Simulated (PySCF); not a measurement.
How long does ωB97X take for C4H6O2?

C4H6O2 has 12 atoms, and is taken here with a charge of +1 and with spin multiplicity 2. A run at the ωB97X-D3(BJ)/ma-def2-TZVP level (246 basis functions) needed 52 s in PySCF, on 1 thread of an Intel Xeon 6975P-C (Granite Rapids). Every run below took under a minute.

Neighbour distances: C–O 1.20 to 1.35 Å, C–C 1.48 to 1.51 Å, O–H 0.97 Å, C–H 1.09 Å. Single points, run with PySCF 2.14.0 (with in-house routines). Settings: ma-def2-TZVP (246 functions); unrestricted; density fitting. Hardware for each run: 1 thread of an Intel Xeon 6975P-C (Granite Rapids).

Method        Energy (hartree)  Wall time
BP86-D3(BJ)   −306.25241        29 s
ωB97X-D3(BJ)  −306.32056        52 s

On like hardware and at like settings, ωB97X-D3(BJ) took about 1.8 times as long as BP86-D3(BJ).

Each time is the wall time of a single run on a host shared with other jobs, which makes it rough. Results belong to these settings; their convergence is not shown here.
